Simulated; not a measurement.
# C2H5BrLiSi: results and run times by method

C2H5BrLiSi (SMILES [CH2]1[CH]2[SiH]3[Br]->[LiH]123) has 10 atoms, and is taken here as neutral and with spin multiplicity 2. A run at the r²SCAN-D4/def2-SVP level (112 basis functions) finished in 9.9 s, on 2 threads of an Intel Xeon at 2.5 GHz (Skylake/Cascade Lake). Every run below took under a minute.

Neighbour distances include: Si–Br 2.23 Å, Li–Br 2.59 Å, Si–C 1.85 Å, Li–Si 2.76 Å. Single points, computed with an electronic-structure code. Settings: unrestricted. Each one ran with 2 threads of an Intel Xeon at 2.5 GHz (Skylake/Cascade Lake).
- r²SCAN-D4 (def2-SVP, 112 functions; no search from other starts): 9.9 s; energy −2949.76936 hartree
- HF (STO-3G, 47 functions): 1.2 s; energy −2915.31243 hartree

No cost ratio is given, since the runs differ in settings. ⟨S²⟩ of the unrestricted determinant reaches 0.96, against 0.75 for a pure spin state.

The r²SCAN-D4/def2-SVP run was launched with `dft run input.yaml --threads 2 --pin off --max-ram 4350MiB --events-out events.jsonl --progress --plain --runs-dir runs`.

Each time is the wall time of a single run on a shared host, where other jobs can slow it. The times of the program are those of a development build of December 2026. Unless noted, its times include a search for a lower state from other starts. Results belong to these settings; their convergence is not shown here.
